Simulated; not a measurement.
# InSi11C12 at 2 levels of theory: results, times and hardware

The system is a supercell of composition InSi11C12 with a charge of −1 per cell. A run at the HSE06 level (24 atoms, 1×1×1 shifted k mesh) took 5.4 s, on one NVIDIA H100 GPU and 4 threads of an AMD EPYC 7R13 (Zen 3).

Cell: 24 atoms, edges of 6.162, 6.162 and 9.242 Å, angles of 60°, 10.34 Å³ per atom. Single points with forces, populations and analysis of states, computed with an electronic-structure code. Settings: a 1×1×1 shifted k mesh; no spin polarisation; symmetry off.
- r²SCAN (plane waves to 500 eV with PAW): 5.1 s on 4 threads of an AMD EPYC 7R13 (Zen 3); gap 2.05 eV, largest force 0.153 eV/Å
- HSE06 (plane waves to 420 eV with PAW): 5.4 s on one NVIDIA H100 GPU and 4 threads of an AMD EPYC 7R13 (Zen 3); largest force 0.113 eV/Å

No ratio is drawn from the two times, since the runs differ in hardware and settings. At one k point in this cell, the results of HSE06 may be off.

The HSE06 run was launched with `dft run in.yaml --threads 4 --pin off --max-ram 42750MiB --runs-dir r --events-out ev --progress --plain --backend cuda --devices 0, --max-vram 37GiB`.

Each time is the wall time of a single run on a host shared with other jobs, which makes it rough. Other jobs may have used the GPU too. The program was a development build of December 2026, and later builds may differ in speed. Gaps lie between the cell's highest filled and lowest empty level on the k mesh. The 1×1×1 mesh is coarse, and a denser one would cost more. Results belong to these settings; their convergence is not shown here.
